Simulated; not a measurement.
# What PBE and CCSD(T) cost for C2H4SSi

C2H4SSi has 8 atoms, and is taken here as neutral and with spin multiplicity 1. A run at the CCSD(T)/def2-TZVPP level (202 basis functions) needed 76 s, on 2 threads of an Arm Neoverse V1. Every run below took under five minutes.

Neighbour distances include: Si–S 2.10 Å, C–S 1.86 Å, Si–C 1.70 Å, C–C 1.51 Å. Single points, run with an electronic-structure code. Settings: def2-TZVPP (202 functions). Hardware for each run: 2 threads of an Arm Neoverse V1.

| Method | Energy (hartree) | Correlation energy (hartree) | HOMO–LUMO gap (eV) | Wall time | Notes |
| --- | --- | --- | --- | --- | --- |
| PBE-D4 | −765.88588 | – | – | 3.0 s |  |
| r²SCAN-D4 | −766.20068 | – | – | 6.5 s |  |
| B3LYP-D4 | −766.34893 | – | – | 3.9 s |  |
| PBE0-D4 | −765.95056 | – | 5.03 | 4.4 s |  |
| ωB97M-V | −766.21909 | – | – | 13 s |  |
| CCSD(T) | −765.20376 | −0.69343 | – | 76 s | 12 frozen orbitals |

With matching settings and hardware, r²SCAN-D4 took about 2.2 times as long as PBE-D4, ωB97M-V about 4.3 times and CCSD(T) about 25 times.

The CCSD(T) run was launched with `dft run in.yaml --threads 2 --pin off --events-out ev --progress --plain --max-ram 4352MiB`.

Times are wall-clock times, each measured once on a shared host, where other jobs can slow it. The program was a development build of December 2026, and later builds may differ in speed. Unless noted, its times include a search for a lower state from other starts. Results belong to these settings; their convergence is not shown here.
